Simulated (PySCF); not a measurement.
# C8H5F3 at 2 levels of theory: results, times and hardware

C8H5F3 (SMILES FC(F)(F)C1c2ccccc21) has 16 atoms, and is taken here as neutral and with spin multiplicity 1. An NMR calculation at the PBE0/pcSseg-1 level (212 basis functions) needed 98 s in PySCF, on 1 thread of an Intel Xeon at 2.5 GHz. Every run below took under five minutes.

Neighbour distances: C–F 1.33 to 1.34 Å, C–C 1.35 to 1.51 Å, C–H 1.09 to 1.10 Å. TDDFT calculation with polarisability, run with PySCF 2.14.0 (with in-house routines). Settings: def2-SVPD (269 functions); density fitting; continuum solvent, dimethylsulfoxide. CAM-B3LYP (6 singlets) took 3.0 min on 1 thread of an Intel Xeon at 2.5 GHz. Result: lowest singlet excitation 5.34 eV, HOMO–LUMO gap 8.82 eV.

The geometry is the same as above. NMR calculation, computed with PySCF 2.14.0 (with in-house routines). Settings: pcSseg-1 (212 functions); density fitting; continuum solvent, dimethylsulfoxide. PBE0 took 98 s on 1 thread of an Intel Xeon at 2.5 GHz. Result: mean C shielding 67.4 ppm, mean H shielding 24.18 ppm, HOMO–LUMO gap 6.59 eV.

Times are wall-clock times, each measured once on a shared host, where other jobs can slow it. Results belong to these settings; their convergence is not shown here.
